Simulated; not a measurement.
# Pd27 at 3 levels of theory: results, times and hardware

The system is a slab of composition Pd27. A run at the r²SCAN+rVV10 level (27 atoms, 3×3×1 k mesh) needed 82 s, on 8 threads of an Intel Xeon Platinum 8488C (Sapphire Rapids).

Cell: 27 atoms, edges of 8.252, 8.252 and 23.492 Å, angles of 90°, 90° and 60°. Single points with forces, computed with an electronic-structure code. Settings: a 3×3×1 k mesh; no spin polarisation. Each run used 8 threads of an Intel Xeon Platinum 8488C (Sapphire Rapids).
- PBE (plane waves to 420 eV with PAW): 18 s; no gap, largest force 0.163 eV/Å
- RPBE (plane waves to 420 eV with PAW): 17 s; no gap, largest force 0.356 eV/Å
- r²SCAN+rVV10 (plane waves to 500 eV with PAW): 82 s; no gap, largest force 0.099 eV/Å

No ratio to PBE is drawn for r²SCAN+rVV10, since the runs differ in settings.

The r²SCAN+rVV10 run was launched with `dft run input.yaml --threads 8 --pin off --max-ram 20480MiB --backend cpu --events-out ev --progress --plain --runs-dir out`.

Times are wall-clock times, each measured once on a shared host, where other jobs can slow it. The times of the program are those of a development build of December 2026. Results belong to these settings; their convergence is not shown here.
